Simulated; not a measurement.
# The cost of calculations on CH5Al

CH5Al has 7 atoms, and is taken here as neutral and with spin multiplicity 3, which need not be its ground state. A run at the CCSDT(Q)/cc-pVTZ level (134 basis functions) needed 2.1 min, on one NVIDIA H100 GPU and 2 threads of an AMD EPYC 7R13 (Zen 3).

Neighbour distances: Al–C 2.24 Å, Al–H 1.60 to 1.65 Å, C–H 1.08 to 1.09 Å. Single points, computed with an electronic-structure code.

| Method | Basis | Energy (hartree) | Correlation energy (hartree) | Dipole (D) | Wall time | Hardware | Notes |
| --- | --- | --- | --- | --- | --- | --- | --- |
| PBE | cc-pVTZ (134 functions) | −283.22565 | – | – | 4.0 s | 1 × NVIDIA H100 + 2 threads, AMD EPYC 7R13 (Zen 3) | unrestricted |
| r²SCAN | cc-pVTZ (134 functions) | −283.37803 | – | 1.90 | 3.8 s | 1 × NVIDIA H100 + 2 threads, AMD EPYC 7R13 (Zen 3) | unrestricted; also forces |
| HF | cc-pVTZ (134 functions) | −282.60294 | – | – | 1.8 s | 1 thread, AMD EPYC 7R13 (Zen 3) | unrestricted |
| B3LYP | cc-pVTZ (134 functions) | −283.45863 | – | – | 4.2 s | 1 × NVIDIA H100 + 2 threads, AMD EPYC 7R13 (Zen 3) | unrestricted |
| PBE0 | cc-pVTZ (134 functions) | −283.25912 | – | 1.90 | 5.5 s | 1 × NVIDIA H100 + 2 threads, AMD EPYC 7R13 (Zen 3) | unrestricted; also forces |
| ωB97X-V | cc-pVTZ (134 functions) | −283.36707 | – | – | 9.5 s | 1 × NVIDIA H100 + 2 threads, AMD EPYC 7R13 (Zen 3) | unrestricted |
| B2PLYP | cc-pVTZ (134 functions) | −283.26247 | – | – | 5.5 s | 1 × NVIDIA H100 + 2 threads, AMD EPYC 7R13 (Zen 3) | 6 frozen orbitals; unrestricted |
| MP2 | cc-pVDZ (57 functions) | −282.77345 | −0.20186 | – | 1.4 s | 1 thread, AMD EPYC 7B13 (Zen 3) | 6 frozen orbitals; restricted open-shell |
| RPA@PBE | cc-pVTZ (134 functions) | −283.07831 | −0.50482 | – | 8.0 s | 1 × NVIDIA H100 + 2 threads, AMD EPYC 7R13 (Zen 3) | 6 frozen orbitals; unrestricted |
| CCSD(T) | cc-pVTZ (134 functions) | −282.89327 | −0.29032 | – | 9.0 s | 1 × NVIDIA H100 + 2 threads, AMD EPYC 7R13 (Zen 3) | 6 frozen orbitals; unrestricted; also forces |
| CCSDT(Q) | cc-pVTZ (134 functions) | −282.89496 | −0.29201 | – | 2.1 min | 1 × NVIDIA H100 + 2 threads, AMD EPYC 7R13 (Zen 3) | 6 frozen orbitals; unrestricted |

No ratio to PBE/cc-pVTZ is drawn for the higher levels, because of different hardware or settings or searches for a lower state. CCSDT(Q)/cc-pVTZ lies 1.69 millihartree below CCSD(T)/cc-pVTZ.

Another geometry was used too. Neighbour distances: Al–C 1.98 Å, Al–H 1.55 Å, C–H 1.10 Å. Single points, computed with an electronic-structure code. Settings: STO-3G (19 functions); unrestricted. Hardware for each run: 1 thread of an Arm Neoverse V2.

| Method | Energy (hartree) | Wall time | Notes |
| --- | --- | --- | --- |
| BLYP | −279.79119 | 4.5 s |  |
| full CI | −279.13406 | 23 s | 6 frozen orbitals |

No ratio is drawn from the two times, because of searches for a lower state.

Another geometry was used too. Neighbour distances: Al–C 1.95 Å, Al–H 1.59 Å, C–H 1.09 to 1.10 Å. Single points, computed with an electronic-structure code. Settings: cc-pVDZ (57 functions). Hardware for each run: 1 thread of an Arm Neoverse V2.

| Method | Energy (hartree) | Wall time | Notes |
| --- | --- | --- | --- |
| PBE | −283.13954 | 8.5 s | unrestricted |
| SC-NEVPT2(10,10) | −282.70322 | 37 s | frozen core; restricted open-shell |

No ratio is drawn from the two times, since the runs differ in settings.

The CCSDT(Q)/cc-pVTZ run was launched with `dft run in.yaml --threads 2 --pin off --events-out ev --progress --plain --max-ram 24576MiB --backend cuda --devices 0, --max-vram 18GiB`.

Times are wall-clock times, each measured once on a host shared with other jobs, which makes it rough. Other jobs may have used the GPU too. The times of the program are those of a development build of December 2026. Unless noted, its times include a search for a lower state from other starts. Results belong to these settings; their convergence is not shown here.
